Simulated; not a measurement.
# The cost of calculations on LuPd

The system is a periodic cell of composition LuPd. A run at the r²SCAN level (32 atoms, 3×3×3 k mesh) needed 39 s, on 8 threads of an Arm Neoverse V2. Every run below took under a minute.

Cell: 32 atoms, space group Pm-3m, edges of 9.753 Å, angles of 60°, 20.50 Å³ per atom. Single point with forces and stress, computed with an electronic-structure code. Settings: plane waves to 420 eV with PAW; a 3×3×3 k mesh; no spin polarisation. PBE took 19 s on 8 threads of an Arm Neoverse V1. Result: no gap, pressure 0.0 GPa.

Another cell: 32 atoms, space group Pm-3m, edges of 9.668 Å, angles of 60°, 19.97 Å³ per atom. Single point with forces, stress and fields on a grid, computed with an electronic-structure code. Settings: plane waves to 500 eV with PAW; a 3×3×3 k mesh; no spin polarisation. r²SCAN took 39 s on 8 threads of an Arm Neoverse V2. Result: no gap, pressure 0.1 GPa.

The r²SCAN run was launched with `dft run input.yaml --threads 8 --pin off --max-ram 14336MiB --backend cpu --events-out ev --progress --plain --runs-dir out`.

Times are wall-clock times, each measured once on a host shared with other jobs, which makes it rough. The times of the program are those of a development build of December 2026. Results belong to these settings; their convergence is not shown here.
